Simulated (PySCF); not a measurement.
C6H7FN2 at 2 levels of theory: results, times and hardware

C6H7FN2 (SMILES N#CCCC1=NC1CF) has 16 atoms, and is taken here as neutral and with spin multiplicity 1. An NMR calculation at the PBE0/pcSseg-1 level (188 basis functions) needed 18 s in PySCF, on 1 thread of an AMD EPYC 9R14 (Zen 4).

Neighbour distances: C–F 1.38 Å, C–N 1.14 to 1.50 Å, C–C 1.44 to 1.54 Å, C–H 1.08 to 1.10 Å. NMR calculations, computed with PySCF 2.14.0 (with in-house routines). Settings: pcSseg-1 (188 functions); density fitting. Hardware for each run: 1 thread of an AMD EPYC 9R14 (Zen 4).

Method  Mean C shielding (ppm)  Mean H shielding (ppm)  HOMO–LUMO gap (eV)  Wall time  Notes
PW91    101.4                   28.16                   4.75                28 s
PBE0    107.4                   28.28                   7.27                18 s       also field gradients

No cost ratio is given, since the runs differ in settings.

Times are wall-clock times, each measured once on a host shared with other jobs, which makes it rough. Results belong to these settings; their convergence is not shown here.
